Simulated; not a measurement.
# What PBE and CCSD(T) cost for CH3NNaSi

CH3NNaSi has 7 atoms, and is taken here with a charge of +1 and with spin multiplicity 1. A run at the CCSD(T)/def2-TZVPP level (178 basis functions) finished in 68 s, on 2 threads of an Arm Neoverse V1.

Neighbour distances include: Si–N 1.66 Å, Si–C 1.67 Å, Na–C 2.39 Å, N–H 1.01 Å. Single points, run with an electronic-structure code. Settings: def2-TZVPP (178 functions). Each one ran with 2 threads of an Arm Neoverse V1.
- PBE-D4: 2.4 s; energy −545.84085 hartree
- r²SCAN-D4: 5.5 s; energy −546.10702 hartree
- B3LYP-D4: 3.7 s; energy −546.25763 hartree
- PBE0-D4: 4.0 s; energy −545.87984 hartree, HOMO–LUMO gap 4.09 eV
- ωB97M-V: 13 s; energy −546.14170 hartree
- CCSD(T) (8 frozen orbitals): 68 s; energy −545.33110 hartree, correlation energy −0.70420 hartree

At the same numerical settings on the same kind of machine, r²SCAN-D4 took about 2.3 times as long as PBE-D4, ωB97M-V about 5.4 times and CCSD(T) about 28 times.

The CCSD(T) run was launched with `dft run in.yaml --threads 2 --pin off --events-out ev --progress --plain --max-ram 4352MiB`.

Times are wall-clock times, each measured once on a host shared with other jobs, which makes it rough. The program was a development build of December 2026, and later builds may differ in speed. Unless noted, its times include a search for a lower state from other starts. The results hold for the settings shown, and need not be converged.
